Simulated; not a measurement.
The cost of calculations on ZnP2

The system is a periodic cell of composition ZnP2. A run at the PBE0 level (24 atoms, 4×4×2 k mesh) finished in 7.6 min, on 6 threads of an Arm Neoverse V1. Every run below took under ten minutes.

Starting cell: 24 atoms, space group P4_12_12, edges of 5.080, 5.080 and 18.590 Å, angles of 90°, 19.99 Å³ per atom. Relaxations of cell and atoms, run with an electronic-structure code. Settings: a 6×6×2 k mesh; no spin polarisation.

Method  Basis                         Relaxed volume (Å³/atom)  Gap (eV)  Wall time  Hardware
PBE     PAW, 420 eV                   20.16                     1.46      2.1 min    4 threads, Intel Xeon
r²SCAN  PAW (an earlier set), 500 eV  19.66                     1.65      4.2 min    6 threads, Arm Neoverse V1

No cost ratio is given, since the runs differ in hardware and settings.

Another cell: 24 atoms, space group P4_12_12, edges of 5.059, 5.059 and 18.435 Å, angles of 90°, 19.66 Å³ per atom. Single point with forces, stress, DOS, Bader charges, populations and fields on a grid, computed with an electronic-structure code. Settings: plane waves to 420 eV with PAW (an earlier set); a 4×4×2 k mesh; no spin polarisation. PBE0 took 7.6 min on 6 threads of an Arm Neoverse V1. Result: gap 2.86 eV, pressure 0.7 GPa, largest force 0.251 eV/Å.

The PBE0 run was launched with:
    dft run input.yaml --threads 6 --pin off --max-ram 14336MiB --backend cpu --events-out ev --progress --plain --runs-dir out

Times are wall-clock times, each measured once on a host shared with other jobs, which makes it rough. The program was a development build of December 2026, and later builds may differ in speed. Gaps are read on the k mesh, which can miss the band edges. Results belong to these settings; their convergence is not shown here.
